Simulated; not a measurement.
# The cost of calculations on Mn4N

The system is a periodic cell of composition Mn4N. A relaxation of cell and atoms at the r²SCAN level (5 atoms, 10×10×10 k mesh) finished in 9.6 min, on 1 thread of an Arm Neoverse V2. Every run below took under ten minutes.

Starting cell: 5 atoms, edges of 3.798, 3.798 and 3.751 Å, angles of 90°, 10.82 Å³ per atom. Relaxations of cell and atoms, computed with an electronic-structure code. Further output: populations. Settings: a 10×10×10 k mesh; spin-polarised. Hardware for each run: 1 thread of an Arm Neoverse V2.

| Method | Basis | Relaxed volume (Å³/atom) | Gap (eV) | Net moment (μB) | Wall time |
| --- | --- | --- | --- | --- | --- |
| PBE-D3(BJ) | PAW, 420 eV | 10.27 | none | 1.51 | 6.0 min |
| r²SCAN | PAW, 500 eV | 11.83 | none | 1.16 | 9.6 min |

No cost ratio is given, since the runs differ in settings.

The r²SCAN run was launched with `dft run input.yaml --threads 1 --pin off --max-ram 2560MiB --backend cpu --events-out ev --progress --plain --runs-dir out`.

Each time is the wall time of a single run on a shared host, where other jobs can slow it. The times of the program are those of a development build of December 2026. With spin, its times can include a search for a lower state. Some runs may not have reached the lowest state. The results hold for the settings shown, and need not be converged.
